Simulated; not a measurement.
BP: results and run times by method

BP has 2 atoms, and is taken here as neutral and with spin multiplicity 1. A run at the B2PLYP/def2-QZVPP level (127 basis functions) took 19 s, on 1 thread of an Arm Neoverse V2. Every run below took under a minute.

Neighbour distances: B–P 1.74 Å. Single points, computed with an electronic-structure code. Hardware for each run: 1 thread of an Arm Neoverse V2.

Method    Basis                       Energy (hartree)  Correlation energy (hartree)  Wall time  Notes
BLYP      def2-QZVPP (127 functions)  −366.06102        –                             25 s       unrestricted
PBE       def2-QZVPP (127 functions)  −365.86457        –                             20 s       unrestricted
B97M-V    def2-QZVPP (127 functions)  −365.98313        –                             55 s       unrestricted
r²SCAN    def2-QZVPP (127 functions)  −366.02125        –                             43 s       unrestricted
HF        def2-QZVPP (127 functions)  −365.31855        –                             9.5 s      unrestricted
B3LYP     def2-QZVPP (127 functions)  −366.08335        –                             23 s       unrestricted
PBE0      def2-QZVPP (127 functions)  −365.89352        –                             15 s       unrestricted
ωB97M-V   def2-QZVPP (127 functions)  −366.02390        –                             42 s       unrestricted
B2PLYP    def2-QZVPP (127 functions)  −365.91492        –                             19 s       6 frozen orbitals; unrestricted
MP2       def2-mTZVP (41 functions)   −365.42886        −0.20911                      0.18 s     6 frozen orbitals; unrestricted; no search from other starts
RPA@PBE   6-31G (22 functions)        −365.39282        −0.20500                      7.0 s      6 frozen orbitals; unrestricted
CCSD(T)   6-31G (22 functions)        −365.33923        −0.17195                      0.18 s     6 frozen orbitals; no search from other starts
CCSDT(Q)  6-31G (22 functions)        −365.34186        −0.17457                      1.2 s      6 frozen orbitals
CCSDTQ    6-31G (22 functions)        −365.34151        −0.17422                      3.7 s      6 frozen orbitals
full CI   6-31G (22 functions)        −365.34162        –                             6.0 s      6 frozen orbitals

With matching settings and hardware, full CI/6-31G took about 4.9 times as long as CCSDT(Q)/6-31G. ⟨S²⟩ of the unrestricted determinant reaches 1.34, against 0.00 for a pure spin state. The T1 diagnostic reaches 0.046, so coupled cluster is less dependable here than usual.

The B2PLYP/def2-QZVPP run was launched with:
    dft run in.yaml --threads 1 --pin off --events-out ev --progress --plain --max-ram 2393MiB

Each time is the wall time of a single run on a host shared with other jobs, which makes it rough. The program was a development build of December 2026, and later builds may differ in speed. Unless noted, its times include a search for a lower state from other starts. The results hold for the settings shown, and need not be converged.
